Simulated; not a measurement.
# ScF: results and run times by method

The system is a crystal of composition ScF. A run at the r²SCAN level (4 atoms, 12×12×12 k mesh) took 2.3 min, on 1 thread of an Intel Xeon Platinum 8375C (Ice Lake). Every run below took under five minutes.

Cell: 4 atoms, space group R-3m, edges of 8.252 Å, angles of 22.8°, 18.55 Å³ per atom. Single points with forces, stress and populations, computed with an electronic-structure code. Settings: a 12×12×12 k mesh; spin-polarised. Each one ran with 1 thread of an Intel Xeon Platinum 8375C (Ice Lake).
- PBE (plane waves to 420 eV with PAW; also bands on a path, DOS, Bader charges and fields on a grid): 2.7 min; no gap, pressure 0.0 GPa, largest force 0.001 eV/Å, net moment 1.44 μB
- r²SCAN (plane waves to 500 eV with PAW): 2.3 min; no gap, pressure −1.7 GPa, largest force 0.160 eV/Å, net moment 1.53 μB

No cost ratio is given, since the runs differ in settings.

The r²SCAN run was launched with `dft run input.yaml --threads 1 --pin off --max-ram 2560MiB --backend cpu --events-out ev --progress --plain --runs-dir out`.

Times are wall-clock times, each measured once on a host shared with other jobs, which makes it rough. The program was a development build of December 2026, and later builds may differ in speed. With spin, its times can include a search for a lower state. Some runs may not have reached the lowest state. Results belong to these settings; their convergence is not shown here.
